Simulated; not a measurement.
# Timings for C3H8Ge: LDA, CCSD(T) and more

C3H8Ge (SMILES C[CH](C)[GeH]) has 12 atoms, and is taken here as neutral and with spin multiplicity 1. A run at the CCSD(T)/def2-TZVPP level (253 basis functions) took 2.5 min, on 4 threads of an Arm Neoverse V2. Every run below took under five minutes.

Neighbour distances: Ge–C 2.00 Å, C–C 1.52 to 1.53 Å, Ge–H 1.60 Å, C–H 1.09 to 1.10 Å. Single points, run with an electronic-structure code. Each one ran with 4 threads of an Arm Neoverse V2.

| Method | Basis | Energy (hartree) | Correlation energy (hartree) | HOMO–LUMO gap (eV) | Dipole (D) | Wall time | Notes |
| --- | --- | --- | --- | --- | --- | --- | --- |
| LDA | def2-TZVPP (253 functions) | −2191.82640 | – | 1.63 | – | 1.2 s |  |
| BLYP-D4 | def2-TZVPP (253 functions) | −2196.13801 | – | 1.75 | – | 2.0 s |  |
| B97M-V | def2-TZVPP (253 functions) | −2195.74733 | – | 2.13 | – | 7.5 s |  |
| r²SCAN-D4 | def2-TZVPP (253 functions) | −2196.04551 | – | 2.11 | 1.07 | 4.2 s | also forces |
| HSE06-D4 | def2-TZVPP (253 functions) | −2195.72035 | – | 2.89 | – | 3.0 s |  |
| PBE0-D4 | def2-TZVPP (253 functions) | −2195.72823 | – | 3.65 | – | 2.8 s |  |
| r²SCANh-D4 | def2-TZVPP (253 functions) | −2196.03412 | – | 2.81 | – | 4.7 s |  |
| B2PLYP | def2-TZVPP (253 functions) | −2195.64637 | – | – | – | 5.5 s | 12 frozen orbitals |
| MP2 | def2-QZVPP (500 functions) | −2194.73887 | −1.06725 | – | – | 27 s | 12 frozen orbitals |
| RPA@PBE | def2-TZVPP (253 functions) | −2194.85548 | −1.28495 | – | – | 5.5 s | 12 frozen orbitals |
| CCSD(T) | def2-TZVPP (253 functions) | −2194.46886 | −0.84479 | – | – | 2.5 min | 12 frozen orbitals |

At the same numerical settings on the same kind of machine, B2PLYP/def2-TZVPP took about 4.4 times as long as LDA/def2-TZVPP, RPA@PBE/def2-TZVPP about 4.4 times and CCSD(T)/def2-TZVPP about 120 times. No ratio to LDA/def2-TZVPP is drawn for r²SCAN-D4/def2-TZVPP or MP2/def2-QZVPP, since the runs differ in settings.

The CCSD(T)/def2-TZVPP run was launched with `dft run in.yaml --threads 4 --pin off --events-out ev --progress --plain --max-ram 10444MiB`.

Times are wall-clock times, each measured once on a shared host, where other jobs can slow it. The program was a development build of December 2026, and later builds may differ in speed. Unless noted, its times include a search for a lower state from other starts. The results hold for the settings shown, and need not be converged.
